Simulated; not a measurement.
# C5H12O2: results and run times by method

C5H12O2 (SMILES CCC(O)CCO) has 19 atoms, and is taken here as neutral and with spin multiplicity 1. A run at the CCSD(T)/def2-SVP level (158 basis functions) finished in 72 s, on 2 threads of an Intel Xeon Platinum 8259CL (Cascade Lake). Every run below took under five minutes.

Neighbour distances: C–O 1.41 to 1.43 Å, C–C 1.52 to 1.53 Å, O–H 0.96 to 0.97 Å, C–H 1.10 to 1.12 Å. Single points, computed with an electronic-structure code. Each run used 2 threads of an Intel Xeon Platinum 8259CL (Cascade Lake).

| Method | Basis | Energy (hartree) | Correlation energy (hartree) | Wall time | Notes |
| --- | --- | --- | --- | --- | --- |
| MP2 | def2-TZVPP (385 functions) | −347.54360 | −1.35894 | 21 s | 7 frozen orbitals |
| CCSD(T) | def2-SVP (158 functions) | −346.98789 | −1.20028 | 72 s | 7 frozen orbitals |

No ratio is drawn from the two times, since the runs differ in settings.

Another geometry was used too. Neighbour distances: C–O 1.41 to 1.42 Å, C–C 1.52 to 1.54 Å, O–H 0.96 to 0.97 Å, C–H 1.09 to 1.10 Å. Single point, run with an electronic-structure code. Settings: def2-SVP (158 functions); no search from other starts. r²SCAN-D4 took 3.3 s on 2 threads of an Intel Xeon Platinum 8259CL (Cascade Lake). Result: energy −347.73786 hartree, HOMO–LUMO gap 6.81 eV.

The CCSD(T)/def2-SVP run was launched with `dft run input.yaml --threads 2 --pin off --max-ram 5220MiB --events-out events.jsonl --progress --plain --runs-dir runs`.

Times are wall-clock times, each measured once on a shared host, where other jobs can slow it. The times of the program are those of a development build of December 2026. Unless noted, its times include a search for a lower state from other starts. Results belong to these settings; their convergence is not shown here.
